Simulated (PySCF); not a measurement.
# How long does PBE0 take for CH7GeNNaS?

CH7GeNNaS has 12 atoms, and is taken here with a charge of +1 and with spin multiplicity 1. A run at the PBE0-D3(BJ)/def2-TZVP level (221 basis functions) needed 23 s in PySCF, on 1 thread of an Arm Neoverse N1. Every run below took under a minute.

Neighbour distances include: Ge–S 2.21 Å, Ge–C 1.99 Å, Na–N 2.32 Å, C–N 1.48 Å. Single points, computed with PySCF 2.14.0 (with in-house routines). Settings: density fitting. Each run used 1 thread of an Arm Neoverse N1.

| Method | Basis | Energy (hartree) | HOMO–LUMO gap (eV) | Wall time |
| --- | --- | --- | --- | --- |
| BP86-D3(BJ) | def2-TZVP (221 functions) | −2734.78704 | 3.25 | 40 s |
| PBE0-D3(BJ) | def2-TZVP (221 functions) | −2733.84667 | 4.68 | 23 s |
| TPSSh-D3(BJ) | cc-pVDZ (126 functions) | −2734.39294 | 3.70 | 23 s |

On like hardware and at like settings, PBE0-D3(BJ)/def2-TZVP took about 0.59 times as long as BP86-D3(BJ)/def2-TZVP. A ratio under one can come from fewer iterations or a quieter host. No ratio to BP86-D3(BJ)/def2-TZVP is drawn for TPSSh-D3(BJ)/cc-pVDZ, since the runs differ in settings.

Times are wall-clock times, each measured once on a shared host, where other jobs can slow it. Results belong to these settings; their convergence is not shown here.
